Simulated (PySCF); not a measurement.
Timings for CBF5: PBE0 and B3LYP

CBF5 (SMILES F[B-](F)C(F)(F)F) has 7 atoms, and is taken here with a charge of −1 and with spin multiplicity 2. A run at the B3LYP-D3(BJ)/ma-def2-TZVP level (245 basis functions) needed 34 s in PySCF, on 1 thread of an Arm Neoverse N1.

Neighbour distances: C–F 1.36 to 1.38 Å, B–F 1.40 Å, B–C 1.63 Å. Single points, run with PySCF 2.14.0 (with in-house routines). Settings: ma-def2-TZVP (245 functions); unrestricted; density fitting. Each run used 1 thread of an Arm Neoverse N1.

Method        Energy (hartree)  Wall time
B3LYP-D3(BJ)  −562.56753        34 s
PBE0-D3(BJ)   −562.00950        31 s

The highest filled level lies above zero in at least one run, where the extra charge is then held only by the finite basis.

Each time is the wall time of a single run on a host shared with other jobs, which makes it rough. The results hold for the settings shown, and need not be converged.
